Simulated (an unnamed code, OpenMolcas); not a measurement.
# CH4OSn at 14 levels of theory: results, times and hardware

CH4OSn (SMILES O=[CH][SnH3]) has 7 atoms, and is taken here as neutral and with spin multiplicity 1. A run at the CCSD(T)/def2-TZVPP level (168 basis functions) needed 55 s in the unnamed code, on 2 threads of an Arm Neoverse V1.

Neighbour distances: Sn–C 2.21 Å, C–O 1.20 Å, Sn–H 1.70 to 1.71 Å, C–H 1.12 Å. Single points, run with the unnamed code. Settings: core potential. Each run used 2 threads of an Arm Neoverse V1.

| Method | Basis | Energy (hartree) | Correlation energy (hartree) | HOMO–LUMO gap (eV) | Dipole (D) | Wall time | Notes |
| --- | --- | --- | --- | --- | --- | --- | --- |
| LDA | def2-TZVPP (168 functions) | −328.76031 | – | 2.74 | – | 1.1 s |  |
| BLYP-D4 | def2-TZVPP (168 functions) | −329.95192 | – | 2.90 | – | 1.8 s |  |
| B97M-V | def2-TZVPP (168 functions) | −330.00628 | – | 3.50 | – | 8.0 s |  |
| r²SCAN-D4 | def2-TZVPP (168 functions) | −330.04215 | – | 3.31 | 1.84 | 4.4 s | also forces |
| HSE06-D4 | def2-TZVPP (168 functions) | −329.89243 | – | 4.55 | – | 2.6 s |  |
| LC-ωPBE | def2-TZVPP (168 functions) | −329.98701 | – | 10.39 | – | 2.4 s |  |
| PBE0-D4 | def2-TZVPP (168 functions) | −329.90025 | – | 5.34 | – | 2.5 s |  |
| B2PLYP | def2-TZVPP (168 functions) | −329.72753 | – | – | – | 4.6 s | 6 frozen orbitals |
| MP2 | def2-QZVPP (316 functions) | −329.37048 | −0.96371 | – | – | 13 s | 6 frozen orbitals |
| RPA@PBE | def2-TZVPP (168 functions) | −329.47027 | −1.11933 | – | – | 4.5 s | 6 frozen orbitals |
| CCSD(T) | def2-TZVPP (168 functions) | −329.16664 | −0.76695 | – | – | 55 s | 6 frozen orbitals |

With matching settings and hardware, B2PLYP/def2-TZVPP took about 4.2 times as long as LDA/def2-TZVPP, RPA@PBE/def2-TZVPP about 4.0 times and CCSD(T)/def2-TZVPP about 49 times. No ratio to LDA/def2-TZVPP is drawn for r²SCAN-D4/def2-TZVPP or MP2/def2-QZVPP, since the runs differ in settings.

Another geometry was used too. Neighbour distances: Sn–C 2.22 Å, C–O 1.19 Å, Sn–H 1.67 Å, C–H 1.10 Å. Single points, run with OpenMolcas 26.06. Settings: core potential. Hardware for each run: 1 thread of an Arm Neoverse V1.

| Method | Basis | Energy (hartree) | Correlation energy (hartree) | HOMO–LUMO gap (eV) | Dipole (D) | Notes |
| --- | --- | --- | --- | --- | --- | --- |
| PBE | def2-TZVP (136 functions) | −329.88240 | – | 2.86 | 1.53 | also forces |
| HF | def2-SVP (74 functions) | −328.24751 | – | 12.57 | 2.27 | also forces |
| PBE0 | def2-SVP (74 functions) | −329.74910 | – | 5.39 | 1.67 | also forces |
| MP2 | def2-TZVP (136 functions) | −329.10559 | −0.70969 | – | – | 6 frozen orbitals |

The CCSD(T)/def2-TZVPP run was launched with `dft run in.yaml --threads 2 --pin off --events-out ev --progress --plain --max-ram 4352MiB`.

Times are wall-clock times, each measured once on a host shared with other jobs, which makes it rough. The unnamed code was a development build of December 2026, and later builds may differ in speed. Unless noted, its times include a search for a lower state from other starts. Results belong to these settings; their convergence is not shown here.
